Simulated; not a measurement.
What r²SCAN and PBE0 cost for C5H6OS2

C5H6OS2 (SMILES CC(=S)CSC=C=O) has 14 atoms, and is taken here as neutral and with spin multiplicity 3, which need not be its ground state. A run at the PBE0/def2-SVPD level (225 basis functions) took 34 s, on 2 threads of an Intel Xeon at 2.7 GHz.

Neighbour distances: C–S 1.64 to 1.87 Å, C–O 1.16 Å, C–C 1.33 to 1.50 Å, C–H 1.10 to 1.11 Å. Single point, run with an electronic-structure code. Settings: def2-SVPD (225 functions); unrestricted. PBE0 took 34 s on 2 threads of an Intel Xeon at 2.7 GHz. Result: energy −1064.61486 hartree.

Another geometry was used too. Neighbour distances: C–S 1.63 to 1.86 Å, C–O 1.16 Å, C–C 1.30 to 1.49 Å, C–H 1.07 to 1.09 Å. Single point, computed with an electronic-structure code. Settings: def2-SVP (150 functions); unrestricted; no search from other starts. r²SCAN-D4 took 7.2 s on 2 threads of an Intel Xeon at 2.7 GHz. Result: energy −1064.97767 hartree.

The PBE0/def2-SVPD run was launched with:
    dft run input.yaml --threads 2 --pin off --max-ram 5220MiB --events-out events.jsonl --progress --plain --runs-dir runs

Times are wall-clock times, each measured once on a shared host, where other jobs can slow it. The program was a development build of December 2026, and later builds may differ in speed. Unless noted, its times include a search for a lower state from other starts. The results hold for the settings shown, and need not be converged.
